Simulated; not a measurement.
The cost of calculations on CHBI

CHBI (SMILES B1[C][I]1) has 4 atoms, and is taken here as neutral and with spin multiplicity 2. A run at the CCSD(T)/def2-TZVP level (118 basis functions) finished in 73 s, on 1 thread of an Arm Neoverse V2. Every run below took under five minutes.

Neighbour distances: C–I 2.21 Å, B–I 2.21 Å, B–C 1.46 Å, B–H 1.15 Å. Single points, computed with an electronic-structure code. Settings: unrestricted. Each one ran with 1 thread of an Arm Neoverse V2.

Method     Basis                    Energy (hartree)  Wall time  Notes
r²SCAN-D4  def2-SVP (59 functions)  −361.12056        2.6 s      no search from other starts; core potential
HF         STO-3G (38 functions)    −6912.87095       0.92 s

No ratio is drawn from the two times, since the runs differ in settings.

Another geometry was used too. Neighbour distances: C–I 2.29 Å, B–I 2.23 Å, B–C 1.47 Å, B–H 1.19 Å. Single point, run with an electronic-structure code. Settings: def2-TZVP (118 functions); unrestricted; core potential. CCSD(T) (6 frozen orbitals) took 73 s on 1 thread of an Arm Neoverse V2. Result: energy −360.40253 hartree, correlation energy −0.72993 hartree.

The CCSD(T)/def2-TZVP run was launched with:
    dft run input.yaml --threads 1 --pin off --max-ram 2610MiB --events-out events.jsonl --progress --plain --runs-dir runs

Times are wall-clock times, each measured once on a host shared with other jobs, which makes it rough. The times of the program are those of a development build of December 2026. Unless noted, its times include a search for a lower state from other starts. The results hold for the settings shown, and need not be converged.
